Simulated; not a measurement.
# The cost of calculations on Al3H4

Al3H4 has 7 atoms, and is taken here as neutral and with spin multiplicity 2. A run at the PBE0-D4/def2-TZVPD level (165 basis functions) took 3.3 s, on 4 threads of an Arm Neoverse V2, building on an earlier run. Every run below took under ten seconds.

Neighbour distances: Al–Al 2.59 to 2.70 Å, Al–H 1.62 to 1.77 Å. Single points, computed with an electronic-structure code. Settings: def2-TZVPD (165 functions); unrestricted; no search from other starts; started from an earlier run. Each run used 4 threads of an Arm Neoverse V2.
- PBE-D4: 2.7 s; energy −729.24545 hartree
- r²SCAN-D4: 6.5 s; energy −729.57067 hartree
- PBE0-D4: 3.3 s; energy −729.31289 hartree

No ratio to PBE-D4 is drawn for r²SCAN-D4 or PBE0-D4, because of a start from an earlier run.

The PBE0-D4 run was launched with `dft run in.yaml --threads 4 --pin off --events-out ev --progress --plain --max-ram 3916MiB`.

Times are wall-clock times, each measured once on a shared host, where other jobs can slow it. The times of the program are those of a development build of December 2026. Results belong to these settings; their convergence is not shown here.
